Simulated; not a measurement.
# C2H7FGaNO: results and run times by method

C2H7FGaNO has 13 atoms, and is taken here with a charge of +1 and with spin multiplicity 2. A run at the CCSD(T)/def2-TZVPP level (301 basis functions) needed 41 s, on one NVIDIA H100 GPU and 2 threads of an AMD EPYC 7R13 (Zen 3). Every run below took under a minute.

Neighbour distances include: Ga–O 1.81 Å, Ga–N 1.80 Å, C–F 1.41 Å, C–O 1.36 Å. Single points, computed with an electronic-structure code. Settings: unrestricted. Each run used one NVIDIA H100 GPU and 2 threads of an AMD EPYC 7R13 (Zen 3).

| Method | Basis | Energy (hartree) | Correlation energy (hartree) | Wall time | Notes |
| --- | --- | --- | --- | --- | --- |
| PBE-D4 | def2-TZVPP (301 functions) | −2234.32297 | – | 12 s |  |
| r²SCAN-D4 | def2-TZVPP (301 functions) | −2234.78950 | – | 12 s |  |
| B3LYP-D4 | def2-TZVPP (301 functions) | −2235.01208 | – | 8.5 s |  |
| PBE0-D4 | def2-TZVPP (301 functions) | −2234.35849 | – | 6.0 s |  |
| ωB97M-V | def2-TZVPP (301 functions) | −2234.71239 | – | 24 s |  |
| B2PLYP | def2-TZVPP (301 functions) | −2234.34767 | – | 11 s | 14 frozen orbitals |
| MP2 | def2-QZVPP (584 functions) | −2233.28586 | −1.53736 | 18 s | 14 frozen orbitals |
| CCSD(T) | def2-TZVPP (301 functions) | −2232.98787 | −1.29451 | 41 s | 14 frozen orbitals |

No ratio to PBE-D4/def2-TZVPP is drawn for the higher levels, because of different settings or searches for a lower state.

The CCSD(T)/def2-TZVPP run was launched with `dft run in.yaml --threads 2 --pin off --events-out ev --progress --plain --max-ram 32768MiB --backend cuda --devices 0, --max-vram 18GiB`.

Each time is the wall time of a single run on a shared host, where other jobs can slow it. Other jobs may have used the GPU too. The times of the program are those of a development build of December 2026. Unless noted, its times include a search for a lower state from other starts. Results belong to these settings; their convergence is not shown here.
